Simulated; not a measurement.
The cost of calculations on Si3H3Cl

Si3H3Cl has 7 atoms, and is taken here as neutral and with spin multiplicity 1. A run at the CCSD(T)/def2-SVP level (87 basis functions) finished in 11 s, on 1 thread of an Intel Xeon at 2.5 GHz (Skylake/Cascade Lake).

Neighbour distances: Si–Cl 2.08 Å, Si–Si 2.22 to 2.66 Å, Si–H 1.49 to 1.71 Å. Single points, computed with an electronic-structure code. Hardware for each run: 1 thread of an Intel Xeon at 2.5 GHz (Skylake/Cascade Lake).

Method   Basis                       Energy (hartree)  Correlation energy (hartree)  HOMO–LUMO gap (eV)  Dipole (D)  Wall time  Notes
PBE0     def2-TZVPD (202 functions)  −1329.97213       –                             3.77                1.09        29 s       also forces
MP2      def2-TZVPP (210 functions)  −1328.56575       −0.54276                      –                   –           23 s       20 frozen orbitals
CCSD(T)  def2-SVP (87 functions)     −1328.04673       −0.48969                      –                   –           11 s       20 frozen orbitals

No ratio to PBE0/def2-TZVPD is drawn for MP2/def2-TZVPP or CCSD(T)/def2-SVP, since the runs differ in settings.

The CCSD(T)/def2-SVP run was launched with:
    dft run input.yaml --threads 1 --pin off --max-ram 2610MiB --events-out events.jsonl --progress --plain --runs-dir runs

Times are wall-clock times, each measured once on a host shared with other jobs, which makes it rough. The program was a development build of December 2026, and later builds may differ in speed. Unless noted, its times include a search for a lower state from other starts. The results hold for the settings shown, and need not be converged.
